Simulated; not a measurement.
# How long does CCSD(T) take for CCl2F3Si?

CCl2F3Si (SMILES F[C+](F)[Si](F)(Cl)Cl) has 7 atoms, and is taken here with a charge of +1 and with spin multiplicity 1. A run at the CCSD(T)/def2-SVP level (110 basis functions) needed 17 s, on 2 threads of an Intel Xeon Platinum 8259CL (Cascade Lake). Every run below took under a minute.

Neighbour distances: Si–Cl 1.98 to 1.99 Å, Si–F 1.59 Å, Si–C 1.99 Å, C–F 1.24 to 1.25 Å. Single points, computed with an electronic-structure code. Each run used 2 threads of an Intel Xeon Platinum 8259CL (Cascade Lake).
- MP2 (def2-TZVPP, 250 functions; 19 frozen orbitals): 11 s; energy −1545.49335 hartree, correlation energy −1.35131 hartree
- CCSD(T) (def2-SVP, 110 functions; 19 frozen orbitals): 17 s; energy −1544.35118 hartree, correlation energy −1.07400 hartree

No cost ratio is given, since the runs differ in settings.

The CCSD(T)/def2-SVP run was launched with `dft run input.yaml --threads 2 --pin off --max-ram 4350MiB --events-out events.jsonl --progress --plain --runs-dir runs`.

Each time is the wall time of a single run on a shared host, where other jobs can slow it. The program was a development build of December 2026, and later builds may differ in speed. Unless noted, its times include a search for a lower state from other starts. The results hold for the settings shown, and need not be converged.
